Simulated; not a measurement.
The cost of calculations on Mn3

Mn3 has 3 atoms, and is taken here as neutral and with spin multiplicity 8, which need not be its ground state. A run at the RPA@PBE/def2-TZVP level (135 basis functions) took 4.0 s, on 4 threads of an AMD EPYC 9B14, building on an earlier run.

Neighbour distances: Mn–Mn 2.66 to 2.74 Å. Single points, run with an electronic-structure code. Settings: unrestricted; no search from other starts. Each run used 4 threads of an AMD EPYC 9B14.

Method     Basis                      Energy (hartree)  Correlation energy (hartree)  Wall time  Notes
LDA        def2-TZVP (135 functions)  −3445.86955       –                             2.2 s      started from an earlier run
PBE-D4     def2-TZVP (135 functions)  −3452.24562       –                             4.4 s      started from an earlier run
r²SCAN-D4  def2-TZVP (135 functions)  −3452.89163       –                             11 s       started from an earlier run
HF         STO-3G (54 functions)      −3412.85239       –                             3.3 s
B3LYP-D4   def2-TZVP (135 functions)  −3453.02038       –                             17 s       started from an earlier run
HSE06-D4   def2-TZVP (135 functions)  −3452.27970       –                             5.5 s      started from an earlier run
PBE0-D4    def2-TZVP (135 functions)  −3452.29858       –                             6.0 s      started from an earlier run
RPA@PBE    def2-TZVP (135 functions)  −3450.99318       −1.83635                      4.0 s      15 frozen orbitals; started from an earlier run

No ratio to PBE-D4/def2-TZVP is drawn for the higher levels, because of a start from an earlier run. ⟨S²⟩ of the unrestricted determinant reaches 20.68, against 15.75 for a pure spin state.

The RPA@PBE/def2-TZVP run was launched with:
    dft run in.yaml --threads 4 --pin off --events-out ev --progress --plain --max-ram 3916MiB

Times are wall-clock times, each measured once on a host shared with other jobs, which makes it rough. The times of the program are those of a development build of December 2026. Results belong to these settings; their convergence is not shown here.
